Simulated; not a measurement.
The cost of calculations on C5H12O2

C5H12O2 has 19 atoms, and is taken here with a charge of +1 and with spin multiplicity 2. A run at the CCSD(T)/def2-TZVPP level (385 basis functions) needed 5.5 min, on one NVIDIA H100 GPU and 2 threads of an AMD EPYC 7R13 (Zen 3).

Neighbour distances: C–O 1.41 Å, C–C 1.52 Å, C–H 1.09 to 1.10 Å. Single points, computed with an electronic-structure code. Settings: unrestricted.

Method     Basis                       Energy (hartree)  Correlation energy (hartree)  Wall time  Hardware                                            Notes
PBE-D4     def2-TZVPP (385 functions)  −347.56493        –                             15 s       1 × NVIDIA H100 + 2 threads, AMD EPYC 7R13 (Zen 3)
r²SCAN-D4  def2-TZVPP (385 functions)  −347.79264        –                             8.5 s      1 × NVIDIA H100 + 2 threads, AMD EPYC 7R13 (Zen 3)
B3LYP-D4   def2-TZVPP (385 functions)  −348.00685        –                             5.5 s      1 × NVIDIA H100 + 2 threads, AMD EPYC 7R13 (Zen 3)
PBE0-D4    def2-TZVPP (385 functions)  −347.58091        –                             6.5 s      1 × NVIDIA H100 + 2 threads, AMD EPYC 7R13 (Zen 3)
ωB97M-V    def2-TZVPP (385 functions)  −347.80734        –                             24 s       1 × NVIDIA H100 + 2 threads, AMD EPYC 7R13 (Zen 3)
B2PLYP     def2-TZVPP (385 functions)  −347.67242        –                             15 s       1 × NVIDIA H100 + 2 threads, AMD EPYC 7R13 (Zen 3)  7 frozen orbitals
MP2        def2-QZVPP (759 functions)  −347.24652        −1.38213                      38 s       1 × NVIDIA H100 + 2 threads, AMD EPYC 7R13 (Zen 3)  7 frozen orbitals
RPA@HSE06  cc-pVDZ (158 functions)     −347.30646        −1.64879                      28 s       2 threads, AMD EPYC 7R13 (Zen 3)                    7 frozen orbitals
CCSD(T)    def2-TZVPP (385 functions)  −347.26992        −1.42171                      5.5 min    1 × NVIDIA H100 + 2 threads, AMD EPYC 7R13 (Zen 3)  7 frozen orbitals

No ratio to PBE-D4/def2-TZVPP is drawn for the higher levels, because of different hardware or settings or searches for a lower state.

The CCSD(T)/def2-TZVPP run was launched with:
    dft run in.yaml --threads 2 --pin off --events-out ev --progress --plain --max-ram 32768MiB --backend cuda --devices 0, --max-vram 18GiB

Each time is the wall time of a single run on a shared host, where other jobs can slow it. Other jobs may have used the GPU too. The times of the program are those of a development build of December 2026. Unless noted, its times include a search for a lower state from other starts. The results hold for the settings shown, and need not be converged.
